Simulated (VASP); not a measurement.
# How long does r²SCAN take for Li?

The system is a crystal of composition Li. A relaxation of cell and atoms at the r²SCAN level (1 atom, 20×20×20 k mesh) finished in 7.3 min in VASP, with 1 MPI rank on an Intel Xeon Platinum 8375C (Ice Lake). Every run below took under ten minutes.

Starting cell: 1 atom, space group Pm-3m, edges of 2.772 Å, angles of 90°, 21.30 Å³ per atom. Relaxations of cell and atoms, computed with VASP 6.6.1. Settings: plane waves to 600 eV with PAW (Li_sv); a 20×20×20 k mesh; no spin polarisation.

| Method | Relaxed volume (Å³/atom) | Gap (eV) | Wall time | Hardware |
| --- | --- | --- | --- | --- |
| PBEsol | 20.11 | none | 47 s | 1 MPI rank, AMD EPYC (Zen 5) |
| r²SCAN | 20.28 | none | 7.3 min | 1 MPI rank, Intel Xeon Platinum 8375C (Ice Lake) |

No ratio is drawn from the two times, since the runs differ in hardware. The cell relaxes to 20.28 Å³ per atom with r²SCAN, against 20.11 with PBEsol. The time of r²SCAN includes a first step with PBE, which took 14 s.

Each step of the r²SCAN run was launched with `mpirun -np 1 vasp_std > vasp.out`.

Each time is the wall time of a single run on a host shared with other jobs, which makes it rough. Results belong to these settings; their convergence is not shown here.
